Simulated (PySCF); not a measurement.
# The cost of calculations on C3H8AsB

C3H8AsB (SMILES [AsH2]BC1CC1) has 13 atoms, and is taken here as neutral and with spin multiplicity 1. An NMR calculation at the B3LYP/pcSseg-1 level (149 basis functions) needed 25 s in PySCF, on 1 thread of an Arm Neoverse N1. Every run below took under a minute.

Neighbour distances include: B–As 2.01 Å, C–C 1.47 to 1.53 Å, B–C 1.53 Å, As–H 1.52 Å. NMR calculations, run with PySCF 2.14.0 (with in-house routines). Settings: pcSseg-1 (149 functions); density fitting.
- OPBE: 32 s on 1 thread of an Arm Neoverse N1; mean C shielding 166.4 ppm, mean H shielding 28.61 ppm, HOMO–LUMO gap 3.91 eV
- PBE: 32 s on 1 thread of an Arm Neoverse N1; mean C shielding 160.9 ppm, mean H shielding 28.59 ppm, HOMO–LUMO gap 3.81 eV
- B3LYP: 25 s on 1 thread of an Arm Neoverse N1; mean C shielding 163.1 ppm, mean H shielding 28.96 ppm, HOMO–LUMO gap 5.38 eV
- PBE0: 9.7 s on 1 thread of an Intel Xeon 6975P-C (Granite Rapids); mean C shielding 168.2 ppm, mean H shielding 28.76 ppm, HOMO–LUMO gap 5.77 eV

On like hardware and at like settings, B3LYP took about 0.78 times as long as PBE. A ratio under one can come from fewer iterations or a quieter host. No ratio to PBE is drawn for PBE0, since the runs differ in hardware.

Each time is the wall time of a single run on a shared host, where other jobs can slow it. The results hold for the settings shown, and need not be converged.
